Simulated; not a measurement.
# What r²SCAN50 and revPBE0 cost for CH2ClNOSi

CH2ClNOSi has 7 atoms, and is taken here with a charge of +1 and with spin multiplicity 2. A run at the revPBE0-D4/def2-SVP level (88 basis functions) took 3.0 s, on 2 threads of an Intel Xeon at 2.6 GHz.

Neighbour distances include: C–Cl 1.72 Å, Si–O 1.62 Å, Si–N 1.77 Å, Si–C 1.76 Å. Single point with forces, run with an electronic-structure code. Settings: def2-SVP (88 functions); unrestricted. revPBE0-D4 took 3.0 s on 2 threads of an Intel Xeon at 2.6 GHz. Result: energy −918.06752 hartree.

Another geometry was used too. Neighbour distances include: C–Cl 1.67 Å, Si–O 1.63 Å, Si–N 1.56 Å, Si–C 1.77 Å. The geometry need not be a minimum. Single point with forces, computed with an electronic-structure code. Settings: 6-31G (57 functions); unrestricted. r²SCAN50-D3(BJ)-ATM took 8.5 s on 2 threads of an Intel Xeon at 2.6 GHz. Result: energy −918.07047 hartree.

⟨S²⟩ of the unrestricted determinant reaches 0.91, against 0.75 for a pure spin state.

The revPBE0-D4/def2-SVP run was launched with `dft run in.yaml --threads 2 --pin off --events-out ev --progress --plain --max-ram 4352MiB`.

Each time is the wall time of a single run on a shared host, where other jobs can slow it. The program was a development build of December 2026, and later builds may differ in speed. Unless noted, its times include a search for a lower state from other starts. The results hold for the settings shown, and need not be converged.
